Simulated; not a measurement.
# LiCuSi2H4 at 2 levels of theory: results, times and hardware

LiCuSi2H4 has 8 atoms, and is taken here as neutral and with spin multiplicity 1. A run at the r²SCAN-D4/def2-SVP level (96 basis functions) needed 2.4 s, on 2 threads of an Arm Neoverse V2. Every run below took under ten seconds.

Neighbour distances include: Cu–Si 2.26 Å, Li–Cu 2.67 Å, Li–Si 2.47 to 2.51 Å, Cu–H 1.57 Å. Single points, computed with an electronic-structure code. Each run used 2 threads of an Arm Neoverse V2.

| Method | Basis | Energy (hartree) | Wall time | Notes |
| --- | --- | --- | --- | --- |
| r²SCAN-D4 | def2-SVP (96 functions) | −2228.82026 | 2.4 s | no search from other starts |
| HF | STO-3G (45 functions) | −2201.14443 | 1.6 s |  |

No ratio is drawn from the two times, since the runs differ in settings.

The r²SCAN-D4/def2-SVP run was launched with `dft run input.yaml --threads 2 --pin off --max-ram 4350MiB --events-out events.jsonl --progress --plain --runs-dir runs`.

Times are wall-clock times, each measured once on a host shared with other jobs, which makes it rough. The program was a development build of December 2026, and later builds may differ in speed. Unless noted, its times include a search for a lower state from other starts. The results hold for the settings shown, and need not be converged.
